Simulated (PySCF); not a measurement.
# C7H5ClF2: results and run times by method

C7H5ClF2 (SMILES FC(F)c1ccc(Cl)cc1) has 15 atoms, and is taken here as neutral and with spin multiplicity 1. An NMR calculation at the PBE0/pcSseg-1 level (202 basis functions) needed 33 s in PySCF, on 1 thread of an Intel Xeon Platinum 8488C (Sapphire Rapids).

Neighbour distances: C–Cl 1.73 Å, C–F 1.36 Å, C–C 1.38 to 1.51 Å, C–H 1.08 to 1.11 Å. NMR calculation with field gradients, computed with PySCF 2.14.0 (with in-house routines). Settings: pcSseg-1 (202 functions); density fitting. PBE0 took 33 s on 1 thread of an Intel Xeon Platinum 8488C (Sapphire Rapids). Result: mean C shielding 52.1 ppm, mean H shielding 24.10 ppm, HOMO–LUMO gap 6.49 eV.

Another geometry was used too. Neighbour distances: C–Cl 1.73 Å, C–F 1.35 Å, C–C 1.39 to 1.50 Å, C–H 1.09 to 1.10 Å. TDDFT calculation with polarisability, run with PySCF 2.14.0 (with in-house routines). Settings: def2-SVPD (253 functions); density fitting; continuum solvent, benzene. CAM-B3LYP (6 singlets) took 2.3 min on 1 thread of an Intel Xeon at 2.5 GHz. Result: lowest singlet excitation 5.29 eV, HOMO–LUMO gap 8.64 eV.

Each time is the wall time of a single run on a host shared with other jobs, which makes it rough. Results belong to these settings; their convergence is not shown here.
